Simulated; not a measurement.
Timings for BSnSiH6OF: BLYP, CCSD(T) and more

BSnSiH6OF (SMILES BO[SiH](F)[SnH3]) has 11 atoms, and is taken here as neutral and with spin multiplicity 1. A run at the CCSD(T)/def2-TZVPP level (269 basis functions) finished in 4.7 min, on 4 threads of an AMD EPYC 7B13 (Zen 3). Every run below took under five minutes.

Neighbour distances include: Sn–Si 2.57 Å, Si–F 1.60 Å, Si–O 1.65 Å, B–O 1.35 Å. Single points, computed with an electronic-structure code. Settings: core potential. Hardware for each run: 4 threads of an AMD EPYC 7B13 (Zen 3).

Method      Basis                       Energy (hartree)  Correlation energy (hartree)  HOMO–LUMO gap (eV)  Dipole (D)  Wall time  Notes
BLYP-D4     def2-TZVPP (269 functions)  −707.45407        –                             4.85                –           2.2 s
revPBE-D4   def2-TZVPP (269 functions)  −707.46567        –                             4.89                –           2.1 s
B97M-V      def2-TZVPP (269 functions)  −707.41995        –                             5.45                –           8.5 s
r²SCAN-D4   def2-TZVPP (269 functions)  −707.49522        –                             5.51                1.09        4.6 s      also forces
HSE06-D4    def2-TZVPP (269 functions)  −707.18939        –                             6.26                –           3.9 s
PBE0-D4     def2-TZVPP (269 functions)  −707.20803        –                             7.03                –           3.8 s
r²SCAN0-D4  def2-TZVPP (269 functions)  −707.44046        –                             7.46                –           5.0 s
B2PLYP      def2-TZVPP (269 functions)  −707.07750        –                             –                   –           7.0 s      12 frozen orbitals
MP2         def2-QZVPP (503 functions)  −706.32794        −1.30879                      –                   –           23 s       12 frozen orbitals
RPA@PBE     def2-TZVPP (269 functions)  −706.56441        −1.64215                      –                   –           7.0 s      12 frozen orbitals
CCSD(T)     def2-TZVPP (269 functions)  −706.10237        −1.10458                      –                   –           4.7 min    12 frozen orbitals

With matching settings and hardware, B2PLYP/def2-TZVPP took about 3.2 times as long as BLYP-D4/def2-TZVPP, RPA@PBE/def2-TZVPP about 3.2 times and CCSD(T)/def2-TZVPP about 130 times. No ratio to BLYP-D4/def2-TZVPP is drawn for r²SCAN-D4/def2-TZVPP or MP2/def2-QZVPP, since the runs differ in settings.

The CCSD(T)/def2-TZVPP run was launched with:
    dft run in.yaml --threads 4 --pin off --events-out ev --progress --plain --max-ram 10444MiB

Times are wall-clock times, each measured once on a host shared with other jobs, which makes it rough. The times of the program are those of a development build of December 2026. Unless noted, its times include a search for a lower state from other starts. The results hold for the settings shown, and need not be converged.
